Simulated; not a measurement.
The cost of calculations on CH7GeMgS

CH7GeMgS has 11 atoms, and is taken here with a charge of +1 and with spin multiplicity 1. A run at the r²SCAN-D4/def2-SVP level (117 basis functions) needed 2.6 s, on 2 threads of an Intel Xeon at 2.7 GHz. Every run below took under ten seconds.

Neighbour distances include: Ge–S 2.29 Å, Mg–Ge 3.22 Å, Ge–C 1.96 Å, Mg–S 2.46 Å. Single points, run with an electronic-structure code. Hardware for each run: 2 threads of an Intel Xeon at 2.7 GHz.

Method     Basis                     Energy (hartree)  Wall time  Notes
r²SCAN-D4  def2-SVP (117 functions)  −2716.79754       2.6 s      no search from other starts
HF         STO-3G (48 functions)     −2683.47168       0.33 s

No ratio is drawn from the two times, since the runs differ in settings.

The r²SCAN-D4/def2-SVP run was launched with:
    dft run input.yaml --threads 2 --pin off --max-ram 4350MiB --events-out events.jsonl --progress --plain --runs-dir runs

Times are wall-clock times, each measured once on a shared host, where other jobs can slow it. The program was a development build of December 2026, and later builds may differ in speed. Unless noted, its times include a search for a lower state from other starts. Results belong to these settings; their convergence is not shown here.
